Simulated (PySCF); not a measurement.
# What KT2 and PBE0 cost for C4H12Ge2Se

C4H12Ge2Se (SMILES C=[CH][GeH2][Se][GeH2][CH2]C) has 19 atoms, and is taken here as neutral and with spin multiplicity 1. A run at the PBE0/def2-SVP level (212 basis functions) took 59 s in PySCF, on 1 thread of an Intel Xeon at 2.5 GHz. Every run below took under five minutes.

Neighbour distances include: Ge–Se 2.34 Å, Ge–C 1.95 to 1.99 Å, C–C 1.32 to 1.52 Å, Ge–H 1.51 to 1.52 Å. Single point, computed with PySCF 2.14.0 (with in-house routines). Settings: def2-SVP (212 functions); density fitting. PBE0 took 59 s on 1 thread of an Intel Xeon at 2.5 GHz. Result: energy −6713.29486 hartree, HOMO–LUMO gap 6.41 eV, dipole 1.38 D.

The geometry is the same as above. NMR calculation, run with PySCF 2.14.0 (with in-house routines). Settings: 6-31G* (176 functions); density fitting. KT2 took 3.1 min on 1 thread of an Intel Xeon at 2.5 GHz. Result: mean C shielding 128.6 ppm, mean H shielding 28.50 ppm, HOMO–LUMO gap 4.49 eV.

Times are wall-clock times, each measured once on a host shared with other jobs, which makes it rough. Results belong to these settings; their convergence is not shown here.
